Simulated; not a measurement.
# How long does r²SCAN take for GeSi2H3F?

GeSi2H3F has 7 atoms, and is taken here as neutral and with spin multiplicity 1. A run at the r²SCAN-D4/def2-SVP level (97 basis functions) needed 1.8 s, on 1 thread of an Intel Xeon Platinum 8488C (Sapphire Rapids).

Neighbour distances: Ge–Si 2.52 Å, Ge–F 1.86 Å, Si–Si 2.22 Å, Si–H 1.48 Å. No bond of normal length joins GeSi2H2F and H, which come within 1.94 Å. Single points, run with an electronic-structure code. Hardware for each run: 1 thread of an Intel Xeon Platinum 8488C (Sapphire Rapids).

| Method | Basis | Energy (hartree) | HOMO–LUMO gap (eV) | Wall time | Notes |
| --- | --- | --- | --- | --- | --- |
| r²SCAN-D4 | def2-SVP (97 functions) | −2756.92136 | 1.57 | 1.8 s | no search from other starts |
| HF | STO-3G (44 functions) | −2722.49674 | – | 0.36 s |  |

No ratio is drawn from the two times, since the runs differ in settings.

The r²SCAN-D4/def2-SVP run was launched with `dft run input.yaml --threads 1 --pin off --max-ram 2610MiB --events-out events.jsonl --progress --plain --runs-dir runs`.

Times are wall-clock times, each measured once on a shared host, where other jobs can slow it. The times of the program are those of a development build of December 2026. Unless noted, its times include a search for a lower state from other starts. The results hold for the settings shown, and need not be converged.
